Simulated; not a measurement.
# How long does r²SCAN take for Cs2Rb?

The system is a crystal of composition Cs2Rb. A run at the r²SCAN level (6 atoms, 12×12×2 k mesh) needed 2.3 min, on 4 threads of an Arm Neoverse V2. Every run below took under five minutes.

Cell: 6 atoms, space group P-3m1, edges of 5.336, 5.336 and 25.942 Å, angles of 90°, 90° and 120°, 106.61 Å³ per atom. Single points with forces and stress, run with an electronic-structure code. Settings: no spin polarisation. Each one ran with 4 threads of an Arm Neoverse V2.
- PBE (plane waves to 420 eV with PAW; 6×6×1 mesh): 3.3 s; no gap, pressure 0.1 GPa, largest force 0.008 eV/Å
- PBEsol (plane waves to 420 eV with PAW; 12×12×2 mesh; also bands on a path, DOS, Bader charges, populations and fields on a grid): 78 s; no gap, pressure −0.1 GPa, largest force 0.001 eV/Å
- r²SCAN (plane waves to 500 eV with PAW; 12×12×2 mesh; also bands on a path, DOS, Bader charges, populations and fields on a grid): 2.3 min; no gap, pressure 0.2 GPa, largest force 0.002 eV/Å

No ratio to PBE is drawn for r²SCAN, since the runs differ in settings.

The r²SCAN run was launched with `dft run input.yaml --threads 4 --pin off --max-ram 8192MiB --backend cpu --events-out ev --progress --plain --runs-dir out`.

Times are wall-clock times, each measured once on a host shared with other jobs, which makes it rough. The program was a development build of December 2026, and later builds may differ in speed. The results hold for the settings shown, and need not be converged.
